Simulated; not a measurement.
The cost of calculations on CHAlSeSn

CHAlSeSn (SMILES [Al+]1[CH]2[Se][Sn-]12) has 5 atoms, and is taken here as neutral and with spin multiplicity 3, which need not be its ground state. A run at the r²SCAN-D4/def2-SVP level (95 basis functions) took 9.9 s, on 1 thread of an Arm Neoverse V1. Every run below took under a minute.

Neighbour distances include: Sn–Se 2.64 Å, Al–Sn 2.70 Å, Sn–C 2.34 Å, C–Se 1.90 Å. Single points, run with an electronic-structure code. Settings: unrestricted. Each one ran with 1 thread of an Arm Neoverse V1.

Method     Basis                    Energy (hartree)  Wall time  Notes
r²SCAN-D4  def2-SVP (95 functions)  −2896.57662       9.9 s      no search from other starts; core potential
HF         STO-3G (60 functions)    −8613.76867       5.4 s

No ratio is drawn from the two times, since the runs differ in settings.

The r²SCAN-D4/def2-SVP run was launched with:
    dft run input.yaml --threads 1 --pin off --max-ram 2610MiB --events-out events.jsonl --progress --plain --runs-dir runs

Each time is the wall time of a single run on a shared host, where other jobs can slow it. The program was a development build of December 2026, and later builds may differ in speed. Unless noted, its times include a search for a lower state from other starts. Results belong to these settings; their convergence is not shown here.
